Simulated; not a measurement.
# How long does RPA@PBE take for C24H8CoN16?

C24H8CoN16 has 49 atoms, and is taken here as neutral and with spin multiplicity 2. A run at the RPA@PBE/def2-SVP level (631 basis functions) finished in 15 s, on one NVIDIA H100 GPU and 4 threads of an AMD EPYC 7R13 (Zen 3), building on an earlier run. Every run below took under a minute.

Neighbour distances: Co–N 1.93 Å, C–N 1.32 to 1.39 Å, C–C 1.41 to 1.46 Å, C–H 1.10 Å. Single points, run with an electronic-structure code. Settings: unrestricted; no search from other starts. Each run used one NVIDIA H100 GPU and 4 threads of an AMD EPYC 7R13 (Zen 3).

| Method | Basis | Energy (hartree) | Correlation energy (hartree) | Dipole (D) | Wall time | Notes |
| --- | --- | --- | --- | --- | --- | --- |
| PBE-D4 | def2-TZVP (1333 functions) | −3176.78564 | – | 0.01 | 20 s | density fitting; started from an earlier run; also forces |
| r²SCAN-D4 | def2-TZVP (1333 functions) | −3178.04696 | – | – | 20 s | density fitting; started from an earlier run |
| HF | 6-31G (403 functions) | −3165.13583 | – | – | 11 s | density fitting |
| B3LYP-D4 | 6-31G (403 functions) | −3177.60835 | – | – | 12 s | density fitting |
| PBE0-D4 | def2-TZVP (1333 functions) | −3176.74824 | – | 0.01 | 30 s | density fitting; started from an earlier run; also forces |
| MP2 | def2-SVP (631 functions) | −3170.17544 | −5.58038 | – | 40 s | 45 frozen orbitals; started from an earlier run |
| RPA@PBE | def2-SVP (631 functions) | −3172.95669 | −8.89981 | – | 15 s | 45 frozen orbitals; started from an earlier run |

No ratio to PBE-D4/def2-TZVP is drawn for the higher levels, because of different settings or a start from an earlier run. ⟨S²⟩ of the unrestricted determinant reaches 5.99, against 0.75 for a pure spin state.

The RPA@PBE/def2-SVP run was launched with `dft run in.yaml --threads 4 --pin off --events-out ev --progress --plain --max-ram 46080MiB --backend cuda --devices 0, --max-vram 37GiB`.

Each time is the wall time of a single run on a host shared with other jobs, which makes it rough. Other jobs may have used the GPU too. The times of the program are those of a development build of December 2026. Results belong to these settings; their convergence is not shown here.
